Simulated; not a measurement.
# Timings for Co3Si4: PBE, MP2 and more

Co3Si4 has 7 atoms, and is taken here as neutral and with spin multiplicity 2. A run at the MP2/def2-TZVP level (283 basis functions) needed 2.4 min, on 4 threads of an Arm Neoverse V1, building on an earlier run. Every run below took under five minutes.

Neighbour distances: Co–Co 2.36 Å, Co–Si 2.23 to 2.34 Å, Si–Si 2.45 to 2.73 Å. Single points, run with an electronic-structure code. Settings: def2-TZVP (283 functions); unrestricted; no search from other starts; started from an earlier run. Each one ran with 4 threads of an Arm Neoverse V1.

| Method | Energy (hartree) | Correlation energy (hartree) | Dipole (D) | Wall time | Notes |
| --- | --- | --- | --- | --- | --- |
| BLYP-D4 | −5306.72819 | – | – | 26 s |  |
| PBE-D4 | −5305.22985 | – | 1.50 | 26 s | also forces |
| r²SCAN-D4 | −5306.28465 | – | – | 2.5 min |  |
| PBE0-D4 | −5305.19581 | – | – | 4.2 min |  |
| MP2 | −5301.94874 | −2.31162 | – | 2.4 min | 35 frozen orbitals |

No ratio to PBE-D4 is drawn for r²SCAN-D4, PBE0-D4 or MP2, since the runs differ in settings. ⟨S²⟩ of the unrestricted determinant reaches 4.35, against 0.75 for a pure spin state.

The MP2 run was launched with `dft run in.yaml --threads 4 --pin off --events-out ev --progress --plain --max-ram 4787MiB`.

Each time is the wall time of a single run on a shared host, where other jobs can slow it. The times of the program are those of a development build of December 2026. The results hold for the settings shown, and need not be converged.
